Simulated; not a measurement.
# C8Y: results and run times by method

C8Y has 9 atoms, and is taken here with a charge of +1 and with spin multiplicity 1. A run at the CCSD(T)/def2-SVP level (143 basis functions) needed 1.7 min, on 4 threads of an Arm Neoverse V2, building on an earlier run. Every run below took under five minutes.

Neighbour distances: Y–C 1.99 to 3.30 Å, C–C 1.28 to 1.30 Å. Single points, run with an electronic-structure code. Settings: no search from other starts; core potential; started from an earlier run. Each one ran with 4 threads of an Arm Neoverse V2.

| Method | Basis | Energy (hartree) | Correlation energy (hartree) | HOMO–LUMO gap (eV) | Wall time | Notes |
| --- | --- | --- | --- | --- | --- | --- |
| BLYP-D4 | def2-TZVP (288 functions) | −342.61879 | – | 0.41 | 3.4 s |  |
| revPBE-D4 | def2-TZVP (288 functions) | −342.69423 | – | 0.65 | 2.9 s |  |
| r²SCAN-D4 | def2-TZVP (288 functions) | −342.52738 | – | 1.33 | 6.0 s |  |
| CAM-B3LYP-D4 | def2-TZVP (288 functions) | −342.42880 | – | 3.27 | 14 s |  |
| PBE0-D4 | def2-TZVP (288 functions) | −342.28392 | – | 1.91 | 4.6 s |  |
| MP2 | def2-TZVP (288 functions) | −341.71067 | −1.41389 | – | 45 s | 8 frozen orbitals |
| CCSD(T) | def2-SVP (143 functions) | −341.17641 | −1.22983 | – | 1.7 min | 8 frozen orbitals |

No ratio to BLYP-D4/def2-TZVP is drawn for the higher levels, because of different settings or a start from an earlier run.

The CCSD(T)/def2-SVP run was launched with `dft run in.yaml --threads 4 --pin off --events-out ev --progress --plain --max-ram 4787MiB`.

Times are wall-clock times, each measured once on a shared host, where other jobs can slow it. The times of the program are those of a development build of December 2026. The results hold for the settings shown, and need not be converged.
